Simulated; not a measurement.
The cost of calculations on CsSc2Ir2

The system is a crystal of composition CsSc2Ir2. A run at the r²SCAN level (10 atoms, 6×6×4 k mesh) needed 5.3 min, on 1 thread of an Intel Xeon 6975P-C (Granite Rapids). Every run below took under ten minutes.

Cell: 10 atoms, space group P2_1/m, edges of 5.321, 5.063 and 9.637 Å, angles of 90°, 105.2° and 90°, 25.06 Å³ per atom. Single points with forces, stress, bands on a path, DOS, Bader charges, populations and fields on a grid, computed with an electronic-structure code. Settings: a 6×6×4 k mesh; no spin polarisation. Each one ran with 1 thread of an Intel Xeon 6975P-C (Granite Rapids).

Method  Basis        Gap (eV)  Pressure (GPa)  Largest force (eV/Å)  Wall time
PBE     PAW, 420 eV  none      0.0             0.001                 3.5 min
r²SCAN  PAW, 500 eV  none      −1.4            0.177                 5.3 min

No ratio is drawn from the two times, since the runs differ in settings.

The r²SCAN run was launched with:
    dft run input.yaml --threads 1 --pin off --max-ram 2560MiB --backend cpu --events-out ev --progress --plain --runs-dir out

Each time is the wall time of a single run on a host shared with other jobs, which makes it rough. The times of the program are those of a development build of December 2026. The results hold for the settings shown, and need not be converged.
